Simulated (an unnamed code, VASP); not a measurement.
TlGaI6: PBEsol and r²SCAN

The system is a crystal of composition TlGaI6. A relaxation of cell and atoms at the r²SCAN+rVV10 level (8 atoms, 4×4×4 k mesh) finished in 2.6 h in VASP, with 1 MPI rank on an AMD EPYC (Zen 5).

Starting cell: 8 atoms, space group P4/mmm, edges of 5.583, 5.583 and 8.472 Å, angles of 90°, 33.01 Å³ per atom. Relaxation of cell and atoms, computed with VASP 6.6.1. Settings: plane waves to 550 eV with PAW (Ga_d, I, Tl_d); a 4×4×4 k mesh; no spin polarisation. r²SCAN+rVV10 took 2.6 h with 1 MPI rank on an AMD EPYC (Zen 5). Result: relaxed volume 35.04 Å³/atom, no gap.

The time of r²SCAN+rVV10 includes a first relaxation with PBE, which took 23 min.

Starting cell: 8 atoms, space group P1, edges of 5.505, 5.632 and 8.248 Å, angles of 91.2°, 90.1° and 91.1°, 31.95 Å³ per atom. Relaxation of cell and atoms, run with the unnamed code. Settings: plane waves to 420 eV with PAW; a 4×4×2 k mesh; no spin polarisation; PBEsol. Result: relaxed volume 39.19 Å³/atom, gap 1.06 eV.

Each step of the r²SCAN+rVV10 run was launched with:
    mpirun -np 1 vasp_std > vasp.out

Times are wall-clock times, each measured once on a shared host, where other jobs can slow it. Gaps are read on the k mesh, which can miss the band edges. Results belong to these settings; their convergence is not shown here.
